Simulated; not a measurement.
# How long does r²SCAN take for LiBSiNH3?

LiBSiNH3 has 7 atoms, and is taken here as neutral and with spin multiplicity 1. A run at the r²SCAN-D4/def2-SVP level (70 basis functions) needed 1.3 s, on 2 threads of an Arm Neoverse V2. Every run below took under ten seconds.

Neighbour distances include: Si–N 1.60 Å, Li–Si 2.58 Å, B–N 1.38 Å, Li–N 2.15 Å. Single points, computed with an electronic-structure code. Each one ran with 2 threads of an Arm Neoverse V2.

| Method | Basis | Energy (hartree) | Wall time | Notes |
| --- | --- | --- | --- | --- |
| r²SCAN-D4 | def2-SVP (70 functions) | −378.13310 | 1.3 s | no search from other starts |
| HF | STO-3G (27 functions) | −372.79806 | 0.08 s |  |

No cost ratio is given, since the runs differ in settings.

The r²SCAN-D4/def2-SVP run was launched with `dft run input.yaml --threads 2 --pin off --max-ram 4350MiB --events-out events.jsonl --progress --plain --runs-dir runs`.

Times are wall-clock times, each measured once on a shared host, where other jobs can slow it. The program was a development build of December 2026, and later builds may differ in speed. Unless noted, its times include a search for a lower state from other starts. The results hold for the settings shown, and need not be converged.
